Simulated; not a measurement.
# What r²SCAN and CCSD(T) cost for GeNHOBr

GeNHOBr (SMILES [O-][NH+]=[Ge][Br]) has 5 atoms, and is taken here as neutral and with spin multiplicity 2. A run at the CCSD(T)/def2-SVP level (97 basis functions) finished in 41 s, on 2 threads of an Arm Neoverse V1. Every run below took under a minute.

Neighbour distances: Ge–Br 2.36 Å, Ge–N 1.90 Å, N–O 1.26 Å, N–H 1.04 Å. Single points, run with an electronic-structure code. Settings: unrestricted. Each run used 2 threads of an Arm Neoverse V1.
- PBE0 (def2-TZVPD, 197 functions; also forces): 16 s; energy −4781.07448 hartree, dipole 0.76 D
- MP2 (def2-TZVPP, 172 functions; 20 frozen orbitals): 21 s; energy −4778.62480 hartree, correlation energy −0.90763 hartree
- CCSD(T) (def2-SVP, 97 functions; 20 frozen orbitals): 41 s; energy −4777.77049 hartree, correlation energy −0.79625 hartree

No ratio to PBE0/def2-TZVPD is drawn for MP2/def2-TZVPP or CCSD(T)/def2-SVP, since the runs differ in settings.

Another geometry was used too. Neighbour distances: Ge–Br 2.31 Å, Ge–N 1.93 Å, N–O 1.28 Å, N–H 1.03 Å. Single point, run with an electronic-structure code. Settings: def2-SVP (97 functions); unrestricted; no search from other starts. r²SCAN-D4 took 3.3 s on 2 threads of an Arm Neoverse V1. Result: energy −4780.95865 hartree.

The CCSD(T)/def2-SVP run was launched with `dft run input.yaml --threads 2 --pin off --max-ram 4350MiB --events-out events.jsonl --progress --plain --runs-dir runs`.

Times are wall-clock times, each measured once on a shared host, where other jobs can slow it. The times of the program are those of a development build of December 2026. Unless noted, its times include a search for a lower state from other starts. The results hold for the settings shown, and need not be converged.
